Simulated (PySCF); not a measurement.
# Timings for C2H8N2O2Si2: KT2 and PBE0

C2H8N2O2Si2 has 16 atoms, and is taken here as neutral and with spin multiplicity 1. An NMR calculation at the PBE0/pcSseg-1 level (190 basis functions) took 29 s in PySCF, on 1 thread of an Arm Neoverse V2. Every run below took under a minute.

Neighbour distances include: Si–Si 2.54 Å, Si–N 1.74 to 1.75 Å, Si–C 1.93 Å, C–O 1.21 to 1.42 Å. NMR calculations, run with PySCF 2.14.0 (with in-house routines). Settings: pcSseg-1 (190 functions); density fitting. Hardware for each run: 1 thread of an Arm Neoverse V2.
- KT2: 34 s; mean C shielding 72.0 ppm, mean H shielding 27.55 ppm, HOMO–LUMO gap 3.88 eV
- PBE0 (also field gradients): 29 s; mean C shielding 65.9 ppm, mean H shielding 27.75 ppm, HOMO–LUMO gap 6.19 eV

No ratio is drawn from the two times, since the runs differ in settings.

Times are wall-clock times, each measured once on a host shared with other jobs, which makes it rough. Results belong to these settings; their convergence is not shown here.
